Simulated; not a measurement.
# CH2LiO2: results and run times by method

CH2LiO2 has 6 atoms, and is taken here with a charge of +1 and with spin multiplicity 1. A run at the CCSD(T)/def2-TZVPPD level (173 basis functions) finished in 23 s, on 2 threads of an Arm Neoverse V2. Every run below took under a minute.

Neighbour distances: C–O 1.22 to 1.29 Å, Li–O 1.76 Å, O–H 0.97 Å, C–H 1.09 Å. Single points, computed with an electronic-structure code. Each one ran with 2 threads of an Arm Neoverse V2.

| Method | Basis | Energy (hartree) | Correlation energy (hartree) | HOMO–LUMO gap (eV) | Wall time | Notes |
| --- | --- | --- | --- | --- | --- | --- |
| PBE-D4 | def2-TZVPPD (173 functions) | −196.96810 | – | – | 1.3 s |  |
| revPBE-D4 | def2-TZVPPD (173 functions) | −197.14375 | – | – | 1.4 s |  |
| B97M-V | def2-TZVPPD (173 functions) | −197.17294 | – | – | 6.0 s |  |
| r²SCAN-D4 | def2-TZVPPD (173 functions) | −197.09506 | – | – | 3.1 s |  |
| HF | STO-3G (22 functions) | −193.47414 | – | – | 0.10 s |  |
| B3LYP-D4 | def2-TZVPPD (173 functions) | −197.20473 | – | – | 1.8 s |  |
| HSE06-D4 | def2-TZVPPD (173 functions) | −196.96046 | – | – | 2.2 s |  |
| PBE0-D4 | def2-TZVPPD (173 functions) | −196.97002 | – | 8.77 | 1.6 s |  |
| B2PLYP | def2-TZVPPD (173 functions) | −197.06216 | – | – | 3.1 s | 3 frozen orbitals |
| MP2 | def2-QZVPPD (296 functions) | −196.86124 | −0.69889 | – | 6.5 s | 3 frozen orbitals |
| CCSD(T) | def2-TZVPPD (173 functions) | −196.84251 | −0.68889 | – | 23 s | 3 frozen orbitals |

With matching settings and hardware, PBE0-D4/def2-TZVPPD took about 1.2 times as long as PBE-D4/def2-TZVPPD, B2PLYP/def2-TZVPPD about 2.4 times and CCSD(T)/def2-TZVPPD about 17 times. No ratio to PBE-D4/def2-TZVPPD is drawn for MP2/def2-QZVPPD, since the runs differ in settings.

The CCSD(T)/def2-TZVPPD run was launched with `dft run in.yaml --threads 2 --pin off --events-out ev --progress --plain --max-ram 5222MiB`.

Times are wall-clock times, each measured once on a shared host, where other jobs can slow it. The times of the program are those of a development build of December 2026. Unless noted, its times include a search for a lower state from other starts. The results hold for the settings shown, and need not be converged.
